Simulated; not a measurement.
# The cost of calculations on C7H5NO

C7H5NO (SMILES C#Cc1cc(C=O)c[nH]1) has 14 atoms, and is taken here as neutral and with spin multiplicity 1. A run at the CCSD(T)/def2-SVP level (151 basis functions) finished in 1.9 min, on 2 threads of an Intel Xeon at 2.5 GHz (Skylake/Cascade Lake). Every run below took under five minutes.

Neighbour distances include: C–O 1.21 Å, C–N 1.35 to 1.39 Å, C–C 1.22 to 1.46 Å, N–H 1.01 Å. Single points, computed with an electronic-structure code. Hardware for each run: 2 threads of an Intel Xeon at 2.5 GHz (Skylake/Cascade Lake).
- MP2 (def2-TZVPP, 349 functions; 9 frozen orbitals): 54 s; energy −398.87707 hartree, correlation energy −1.50993 hartree
- CCSD(T) (def2-SVP, 151 functions; 9 frozen orbitals): 1.9 min; energy −398.24799 hartree, correlation energy −1.32750 hartree

No cost ratio is given, since the runs differ in settings.

Another geometry was used too. Neighbour distances include: C–O 1.21 Å, C–N 1.34 to 1.37 Å, C–C 1.20 to 1.45 Å, N–H 1.01 Å. Single point, run with an electronic-structure code. Settings: def2-SVP (151 functions); no search from other starts. r²SCAN-D4 took 5.7 s on 2 threads of an Intel Xeon at 2.5 GHz (Skylake/Cascade Lake). Result: energy −399.13216 hartree, HOMO–LUMO gap 3.84 eV.

The CCSD(T)/def2-SVP run was launched with `dft run input.yaml --threads 2 --pin off --max-ram 5220MiB --events-out events.jsonl --progress --plain --runs-dir runs`.

Times are wall-clock times, each measured once on a shared host, where other jobs can slow it. The program was a development build of December 2026, and later builds may differ in speed. Unless noted, its times include a search for a lower state from other starts. Results belong to these settings; their convergence is not shown here.
